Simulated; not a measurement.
# The cost of calculations on TaMo23HS48

The system is a supercell of composition TaMo23HS48 with a charge of +1 per cell. A run at the HSE06 level (73 atoms, 1×1×1 shifted k mesh) needed 55 s, on one NVIDIA H100 GPU and 4 threads of an AMD EPYC 7R13 (Zen 3), building on an earlier run.

Cell: 73 atoms, edges of 10.816, 10.816 and 12.083 Å, angles of 90°, 90° and 120°, 16.77 Å³ per atom. Single points with forces, run with an electronic-structure code. Settings: spin-polarised; total moment held. Hardware for each run: one NVIDIA H100 GPU and 4 threads of an AMD EPYC 7R13 (Zen 3).
- PBE (plane waves to 420 eV with PAW (an earlier set); 2×2×2 shifted mesh; started from an earlier run; also populations, field gradients and analysis of states): 23 s; no gap, largest force 0.077 eV/Å, net moment 1.00 μB
- r²SCAN (plane waves to 500 eV with PAW (an earlier set); 1×1×1 shifted mesh): 12 s; gap 0.07 eV, largest force 0.310 eV/Å, net moment 1.00 μB
- HSE06 (plane waves to 420 eV with PAW (an earlier set); 1×1×1 shifted mesh; started from an earlier run; also populations, field gradients and analysis of states): 55 s; largest force 0.567 eV/Å

No ratio to PBE is drawn for r²SCAN or HSE06, since the runs differ in settings. At one k point in this cell, the results of HSE06 may be off.

Times are wall-clock times, each measured once on a shared host, where other jobs can slow it. Other jobs may have used the GPU too. The times of the program are those of a development build of December 2026. With spin, its times can include a search for a lower state. Gaps lie between the cell's highest filled and lowest empty level on the k mesh. The results hold for the settings shown, and need not be converged.
